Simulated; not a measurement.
C6H18NS3SiTa: results and run times by method

C6H18NS3SiTa has 30 atoms, and is taken here with a charge of +1 and with spin multiplicity 2. A run at the PBE0-D4/def2-SVP level (292 basis functions) finished in 21 s, on 4 threads of an Intel Xeon 6975P-C (Granite Rapids).

Neighbour distances include: Ta–S 2.38 to 2.39 Å, Ta–N 1.78 Å, C–S 1.83 to 1.84 Å, Si–N 1.76 Å. Single points, computed with an electronic-structure code. Settings: def2-SVP (292 functions); unrestricted; no search from other starts; core potential. Each run used 4 threads of an Intel Xeon 6975P-C (Granite Rapids).

Method     Energy (hartree)  Wall time  Notes
PBE-D4     −1833.57576       12 s       started from an earlier run
r²SCAN-D4  −1834.33344       19 s       started from an earlier run
PBE0-D4    −1833.68550       21 s

No ratio to PBE-D4 is drawn for r²SCAN-D4 or PBE0-D4, because of different settings or a start from an earlier run.

The PBE0-D4 run was launched with:
    dft run in.yaml --threads 4 --pin off --events-out ev --progress --plain --max-ram 6963MiB

Each time is the wall time of a single run on a host shared with other jobs, which makes it rough. The times of the program are those of a development build of December 2026. The results hold for the settings shown, and need not be converged.
